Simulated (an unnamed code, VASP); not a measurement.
# Timings for CrPtO2: PBE and r²SCAN

The system is a crystal of composition CrPtO2. A run at the r²SCAN level (4 atoms, 10×10×10 k mesh) took 19 min in VASP, with 1 MPI rank on an AMD EPYC 7R13 (Zen 3).

Starting cell: 4 atoms, space group R-3m, edges of 6.309 Å, angles of 27.1°, 11.46 Å³ per atom. Relaxation of cell and atoms, computed with the unnamed code. Further output: populations. Settings: plane waves to 420 eV with PAW; a 14×14×14 k mesh; spin-polarised; PBE. Result: relaxed volume 11.45 Å³/atom, no gap, net moment 2.93 μB.

Another cell: 4 atoms, space group R-3m, edges of 2.824, 2.824 and 6.055 Å, angles of 103.5°, 103.5° and 60°, 10.07 Å³ per atom. Single point with forces and stress, computed with VASP 6.6.1. Settings: plane waves to 660 eV with PAW (Cr_pv, O, Pt); a 10×10×10 k mesh; no spin polarisation. r²SCAN took 19 min with 1 MPI rank on an AMD EPYC 7R13 (Zen 3). Result: no gap, pressure 48.3 GPa, largest force 6.561 eV/Å.

The forces show that the atoms are well away from equilibrium. The time of r²SCAN includes a first step with PBE, which took 5.1 min.

Each step of the r²SCAN run was launched with `mpirun -np 1 vasp_std > vasp.out`.

Times are wall-clock times, each measured once on a host shared with other jobs, which makes it rough. The results hold for the settings shown, and need not be converged.
